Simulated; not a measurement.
# Timings for LiGa32P32: PBEsol and HSE06

The system is a supercell of composition LiGa32P32. A run at the HSE06 level (65 atoms, 1×1×1 shifted k mesh) took 46 s, on one NVIDIA GB200 GPU and 8 threads of an Arm Neoverse V2.

Cell: 65 atoms, edges of 10.877 Å, angles of 90°, 19.80 Å³ per atom. Single point with forces, populations and analysis of states, run with an electronic-structure code. Settings: plane waves to 420 eV with PAW; a 1×1×1 shifted k mesh; spin-polarised; symmetry off. HSE06 took 46 s on one NVIDIA GB200 GPU and 8 threads of an Arm Neoverse V2. Result: largest force 0.095 eV/Å.

At one k point in this cell, the results of HSE06 may be off.

Starting cell: 65 atoms, edges of 10.877 Å, angles of 90°, 19.80 Å³ per atom. Its atoms' positions may differ from those above. Relaxation of the atoms, run with an electronic-structure code. Further output: populations. Settings: plane waves to 420 eV with PAW; a 1×1×1 shifted k mesh; spin-polarised; symmetry off. PBEsol took 5.0 s on one NVIDIA GB200 GPU and 8 threads of an Arm Neoverse V2. Result: gap 0.05 eV, net moment 0.88 μB.

The HSE06 run was launched with `dft run in.yaml --threads 8 --pin off --max-ram 118750MiB --runs-dir r --events-out ev --progress --plain --backend cuda --devices 0, --max-vram 170GiB`.

Each time is the wall time of a single run on a host shared with other jobs, which makes it rough. Other jobs may have used the GPU too. The times of the program are those of a development build of December 2026. With spin, its times can include a search for a lower state. Gaps lie between the cell's highest filled and lowest empty level on the k mesh. The results hold for the settings shown, and need not be converged.
